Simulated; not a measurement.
# C2H3BGa: results and run times by method

C2H3BGa has 7 atoms, and is taken here with a charge of −1 and with spin multiplicity 1. A run at the r²SCAN-D4/def2-SVPD level (122 basis functions) took 2.2 s, on 2 threads of an Arm Neoverse V1. Every run below took under ten seconds.

Neighbour distances include: Ga–C 1.94 Å, C–C 1.32 Å, B–C 1.56 to 1.78 Å, C–H 1.09 Å. Single points, run with an electronic-structure code. Each one ran with 2 threads of an Arm Neoverse V1.

| Method | Basis | Energy (hartree) | Wall time | Notes |
| --- | --- | --- | --- | --- |
| r²SCAN-D4 | def2-SVPD (122 functions) | −2027.28477 | 2.2 s | no search from other starts |
| HF | STO-3G (36 functions) | −2001.55107 | 0.60 s |  |

No cost ratio is given, since the runs differ in settings.

The r²SCAN-D4/def2-SVPD run was launched with `dft run input.yaml --threads 2 --pin off --max-ram 4350MiB --events-out events.jsonl --progress --plain --runs-dir runs`.

Each time is the wall time of a single run on a host shared with other jobs, which makes it rough. The times of the program are those of a development build of December 2026. Unless noted, its times include a search for a lower state from other starts. Results belong to these settings; their convergence is not shown here.
